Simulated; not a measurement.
SiNO2: results and run times by method

SiNO2 has 4 atoms, and is taken here with a charge of −1 and with spin multiplicity 1. A run at the CCSD(T)/def2-TZVPPD level (165 basis functions) took 35 s, on 2 threads of an Arm Neoverse V1. Every run below took under a minute.

Neighbour distances: Si–O 1.55 to 1.62 Å, Si–N 1.66 Å. Single points, computed with an electronic-structure code. Hardware for each run: 2 threads of an Arm Neoverse V1.

Method   Basis                        Energy (hartree)  Correlation energy (hartree)  HOMO–LUMO gap (eV)  Wall time  Notes
PBE0     def2-TZVPD (160 functions)   −494.44533        –                             4.08                2.5 s      also forces
CCSD(T)  def2-TZVPPD (165 functions)  −494.00501        −0.84338                      –                   35 s       8 frozen orbitals

No cost ratio is given, since the runs differ in settings.

The CCSD(T)/def2-TZVPPD run was launched with:
    dft run input.yaml --threads 2 --pin off --max-ram 4350MiB --events-out events.jsonl --progress --plain --runs-dir runs

Each time is the wall time of a single run on a shared host, where other jobs can slow it. The times of the program are those of a development build of December 2026. Unless noted, its times include a search for a lower state from other starts. The results hold for the settings shown, and need not be converged.
